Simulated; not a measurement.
What HF and r²SCAN cost for C4H7NO2

C4H7NO2 (SMILES C=NCOC(C)=O) has 14 atoms, and is taken here as neutral and with spin multiplicity 1. A run at the r²SCAN-D4/def2-SVP level (133 basis functions) needed 1.6 s, on 4 threads of an Arm Neoverse V1. Every run below took under ten seconds.

Neighbour distances: C–O 1.20 to 1.44 Å, C–N 1.25 to 1.41 Å, C–C 1.51 Å, C–H 1.08 to 1.10 Å. Single points, run with an electronic-structure code. Each one ran with 4 threads of an Arm Neoverse V1.

Method     Basis                     Energy (hartree)  Wall time  Notes
r²SCAN-D4  def2-SVP (133 functions)  −361.35268        1.6 s      no search from other starts
HF         STO-3G (42 functions)     −355.06668        0.16 s

No ratio is drawn from the two times, since the runs differ in settings.

The r²SCAN-D4/def2-SVP run was launched with:
    dft run input.yaml --threads 4 --pin off --max-ram 7830MiB --events-out events.jsonl --progress --plain --runs-dir runs

Each time is the wall time of a single run on a host shared with other jobs, which makes it rough. The program was a development build of December 2026, and later builds may differ in speed. Unless noted, its times include a search for a lower state from other starts. Results belong to these settings; their convergence is not shown here.
